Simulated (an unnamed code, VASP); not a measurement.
Na33Cl32 at 2 levels of theory: results, times and hardware

The system is a supercell of composition Na33Cl32 with a charge of +1 per cell. A run at the HSE06 level (65 atoms, 1×1×1 shifted k mesh) finished in 15 s in the unnamed code, on one NVIDIA GB200 GPU and 8 threads of an Arm Neoverse V2.

Cell: 65 atoms, edges of 11.200 Å, angles of 90°, 21.61 Å³ per atom. Single point with forces, populations and analysis of states, computed with the unnamed code. Settings: plane waves to 420 eV with PAW; a 1×1×1 shifted k mesh; no spin polarisation; symmetry off. HSE06 took 15 s on one NVIDIA GB200 GPU and 8 threads of an Arm Neoverse V2. Result: gap 7.02 eV, largest force 0.025 eV/Å.

The cell is the same as above. Single point with forces and stress, run with VASP 6.6.1. Settings: plane waves to 400 eV with PAW (Cl, Na_pv); a 1×1×1 shifted k mesh; no spin polarisation; symmetry off. PBEsol result: largest force 0.008 eV/Å.

The HSE06 run was launched with:
    dft run in.yaml --threads 8 --pin off --max-ram 118750MiB --runs-dir r --events-out ev --progress --plain --backend cuda --devices 0, --max-vram 170GiB

Times are wall-clock times, each measured once on a host shared with other jobs, which makes it rough. Other jobs may have used the GPU too. The unnamed code was a development build of December 2026, and later builds may differ in speed. Gaps lie between the cell's highest filled and lowest empty level on the k mesh. Results belong to these settings; their convergence is not shown here.
